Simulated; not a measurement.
# What LDA and r²SCAN cost for MgLa3

The system is a crystal of composition MgLa3. A relaxation at fixed volume at the r²SCAN+rVV10 level (4 atoms, 8×6×6 k mesh) finished in 2.0 min, on 4 threads of an Arm Neoverse V1. Every run below took under five minutes.

Starting cell: 4 atoms, space group Pmm2, edges of 3.765, 5.855 and 6.076 Å, angles of 90°, 33.49 Å³ per atom. Relaxations at fixed volume, run with an electronic-structure code. Settings: an 8×6×6 k mesh; no spin polarisation. Hardware for each run: 4 threads of an Arm Neoverse V1.

| Method | Basis | Gap (eV) | Wall time |
| --- | --- | --- | --- |
| LDA | PAW, 420 eV | none | 37 s |
| RPBE-D4 | PAW, 420 eV | none | 28 s |
| r²SCAN+rVV10 | PAW, 500 eV | none | 2.0 min |

No ratio to LDA is drawn for r²SCAN+rVV10, since the runs differ in settings.

The r²SCAN+rVV10 run was launched with `dft run input.yaml --threads 4 --pin off --max-ram 6144MiB --backend cpu --events-out ev --progress --plain --runs-dir out`.

Each time is the wall time of a single run on a shared host, where other jobs can slow it. The program was a development build of December 2026, and later builds may differ in speed. The results hold for the settings shown, and need not be converged.
